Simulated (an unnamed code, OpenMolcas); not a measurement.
How long does CCSD(T) take for C2H3F2?

C2H3F2 (SMILES C[C](F)F) has 7 atoms, and is taken here as neutral and with spin multiplicity 2. A run at the CCSD(T)/def2-QZVPP level (318 basis functions) finished in 25 s in the unnamed code, on one NVIDIA H100 GPU and 2 threads of an AMD EPYC 7R13 (Zen 3).

Neighbour distances: C–F 1.33 Å, C–C 1.48 Å, C–H 1.09 to 1.10 Å. Single points, computed with the unnamed code. Settings: unrestricted.

Method     Basis                       Energy (hartree)  Correlation energy (hartree)  Dipole (D)  Wall time  Hardware                                            Notes
BLYP-D4    def2-TZVPP (166 functions)  −277.72128        –                             –           1.8 s      2 threads, AMD EPYC 7R13 (Zen 3)
revPBE-D4  def2-TZVPP (166 functions)  −277.68711        –                             –           1.7 s      2 threads, AMD EPYC 7R13 (Zen 3)
B97M-V     def2-TZVPP (166 functions)  −277.69075        –                             –           7.0 s      2 threads, AMD EPYC 7R13 (Zen 3)
r²SCAN-D4  def2-TZVPP (166 functions)  −277.64055        –                             1.93        3.8 s      2 threads, AMD EPYC 7R13 (Zen 3)                    also forces
HSE06-D4   def2-TZVPP (166 functions)  −277.47143        –                             –           2.5 s      2 threads, AMD EPYC 7R13 (Zen 3)
LC-ωPBE    def2-TZVPP (166 functions)  −277.61080        –                             –           2.5 s      2 threads, AMD EPYC 7R13 (Zen 3)
PBE0-D4    def2-TZVPP (166 functions)  −277.48415        –                             –           2.2 s      2 threads, AMD EPYC 7R13 (Zen 3)
PBE-QIDH   def2-TZVPP (166 functions)  −277.44292        –                             –           3.4 s      2 threads, AMD EPYC 7R13 (Zen 3)                    4 frozen orbitals
RPA@PBE    def2-TZVPP (166 functions)  −277.65258        −1.26681                      –           3.7 s      2 threads, AMD EPYC 7R13 (Zen 3)                    4 frozen orbitals
CCSD(T)    def2-TZVPP (166 functions)  −277.29047        −0.85359                      –           5.0 s      1 × NVIDIA H100 + 2 threads, AMD EPYC 7R13 (Zen 3)  4 frozen orbitals
CCSD(T)    def2-QZVPP (318 functions)  −277.36893        −0.91967                      –           25 s       1 × NVIDIA H100 + 2 threads, AMD EPYC 7R13 (Zen 3)  4 frozen orbitals

No ratio to BLYP-D4/def2-TZVPP is drawn for the higher levels, because of different hardware or settings or searches for a lower state.

Another geometry was used too. Neighbour distances: C–F 1.34 Å, C–C 1.48 Å, C–H 1.09 to 1.10 Å. Single points with forces, run with OpenMolcas 26.06. Settings: unrestricted. Each one ran with 1 thread of an AMD EPYC 7R43 (Zen 3).

Method  Basis                    Energy (hartree)  Dipole (D)
BLYP    3-21G (42 functions)     −276.06030        1.70
HF      def2-SVP (71 functions)  −276.09511        2.42
PBE0    def2-SVP (71 functions)  −277.14870        2.03

The CCSD(T)/def2-QZVPP run was launched with:
    dft run in.yaml --threads 2 --pin off --events-out ev --progress --plain --max-ram 22528MiB --backend cuda --devices 0, --max-vram 18GiB

Each time is the wall time of a single run on a shared host, where other jobs can slow it. Other jobs may have used the GPU too. The times of the unnamed code are those of a development build of December 2026. Unless noted, its times include a search for a lower state from other starts. Results belong to these settings; their convergence is not shown here.
